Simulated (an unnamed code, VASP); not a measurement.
The cost of calculations on Y2CF2

The system is a slab of composition Y2CF2. A run at the HSE06 level (5 atoms, 6×6×1 k mesh) finished in 68 s in the unnamed code, on 4 threads of an Arm Neoverse V2.

Cell: 5 atoms, edges of 3.565, 3.565 and 33.200 Å, angles of 90°, 90° and 120°. Single points with forces and stress, run with the unnamed code. Settings: no spin polarisation. Hardware for each run: 4 threads of an Arm Neoverse V2.

Method  Basis        k mesh   Gap (eV)  Largest force (eV/Å)  Wall time  Notes
PBE     PAW, 420 eV  12×12×1  1.13      0.135                 5.3 s      also bands on a path
PBEsol  PAW, 420 eV  6×6×1    1.07      0.123                 1.9 s      also fields on a grid
r²SCAN  PAW, 500 eV  12×12×1  1.42      0.001                 11 s       also bands on a path and fields on a grid
HSE06   PAW, 420 eV  6×6×1    1.92      0.167                 68 s       also fields on a grid
PBE0    PAW, 420 eV  6×6×1    2.62      0.179                 1.9 min    also bands on a path and fields on a grid

With matching settings and hardware, HSE06 took about 35 times as long as PBEsol. No ratio to PBEsol is drawn for r²SCAN or PBE0, since the runs differ in settings. The gap is 0.85 eV wider with HSE06 than with PBEsol.

The cell is the same as above. Single points with forces and stress, computed with VASP 6.6.1. Settings: no spin polarisation.

Method   Basis                     k mesh   Gap (eV)  Largest force (eV/Å)  Hardware                                           Notes
PBE      PAW (C, F, Y_sv), 520 eV  12×12×1  1.13      0.135                 1 MPI rank, AMD EPYC (Zen 5)
r²SCAN   PAW (C, F, Y_sv), 580 eV  12×12×1  1.43      0.013                 1 MPI rank, Intel Xeon
r²SCANh  PAW (C, F, Y_sv), 580 eV  6×6×1    1.98      0.061                 4 MPI ranks, Intel Xeon Platinum 8375C (Ice Lake)  also fields on a grid

Another structure of this composition, at the start: 5 atoms, edges of 3.574, 3.574 and 33.200 Å, angles of 90°, 90° and 120°. Relaxations of the atoms and part of the cell, computed with the unnamed code. Settings: a 12×12×1 k mesh; no spin polarisation. Each one ran with 4 threads of an Arm Neoverse V2.

Method  Basis        Gap (eV)  Wall time
PBEsol  PAW, 420 eV  1.06      19 s
r²SCAN  PAW, 500 eV  1.42      39 s

No cost ratio is given, since the runs differ in settings.

The HSE06 run was launched with:
    dft run input.yaml --threads 4 --pin off --max-ram 4608MiB --backend cpu --events-out ev --progress --plain --runs-dir out

Times are wall-clock times, each measured once on a host shared with other jobs, which makes it rough. The times of the unnamed code are those of a development build of December 2026. Gaps lie between the cell's highest filled and lowest empty level on the k mesh. Results belong to these settings; their convergence is not shown here.
